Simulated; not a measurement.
# How long does PBE0 take for B15?

B15 has 15 atoms, and is taken here with a charge of −1 and with spin multiplicity 3, which need not be its ground state. A run at the PBE0-D4/def2-SVP level (210 basis functions) finished in 39 s, on 4 threads of an Arm Neoverse V1.

Neighbour distances: B–B 1.54 to 1.88 Å. Single points, computed with an electronic-structure code. Settings: def2-SVP (210 functions); unrestricted; no search from other starts. Each one ran with 4 threads of an Arm Neoverse V1.
- PBE-D4 (started from an earlier run): 21 s; energy −371.75848 hartree
- r²SCAN-D4 (started from an earlier run): 48 s; energy −372.07017 hartree
- PBE0-D4: 39 s; energy −371.80091 hartree

No ratio to PBE-D4 is drawn for r²SCAN-D4 or PBE0-D4, because of different settings or a start from an earlier run.

The PBE0-D4 run was launched with `dft run in.yaml --threads 4 --pin off --events-out ev --progress --plain --max-ram 6963MiB`.

Times are wall-clock times, each measured once on a shared host, where other jobs can slow it. The times of the program are those of a development build of December 2026. Results belong to these settings; their convergence is not shown here.
